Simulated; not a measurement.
What B97M-V and B2PLYP cost for C2H7ClOSi

C2H7ClOSi (SMILES COC([SiH3])Cl) has 12 atoms, and is taken here as neutral and with spin multiplicity 3, which need not be its ground state. A run at the B2PLYP/6-31G level (67 basis functions) finished in 10 s, on 4 threads of an Arm Neoverse V1. Every run below took under a minute.

Neighbour distances include: C–Cl 1.84 Å, Si–C 1.90 Å, C–O 1.37 to 1.41 Å, Si–H 1.48 to 1.49 Å. Single point with forces, run with an electronic-structure code. Settings: 6-31G (67 functions); unrestricted. B2PLYP (13 frozen orbitals) took 10 s on 4 threads of an Arm Neoverse V1. Result: energy −904.38418 hartree.

Another geometry was used too. Neighbour distances include: Si–Cl 2.45 Å, C–Cl 1.99 Å, Si–C 1.87 Å, C–O 1.04 to 1.38 Å. No bond of normal length joins C2H5ClOSi, H and H, which come within 1.47 Å. The geometry need not be a minimum. Single point with forces, computed with an electronic-structure code. Settings: STO-3G (40 functions); unrestricted. B97M-V took 7.0 s on 4 threads of an Arm Neoverse V1. Result: energy −894.23921 hartree, dipole 1.28 D.

The B2PLYP/6-31G run was launched with:
    dft run in.yaml --threads 4 --pin off --events-out ev --progress --plain --max-ram 10444MiB

Times are wall-clock times, each measured once on a host shared with other jobs, which makes it rough. The times of the program are those of a development build of December 2026. Unless noted, its times include a search for a lower state from other starts. The results hold for the settings shown, and need not be converged.
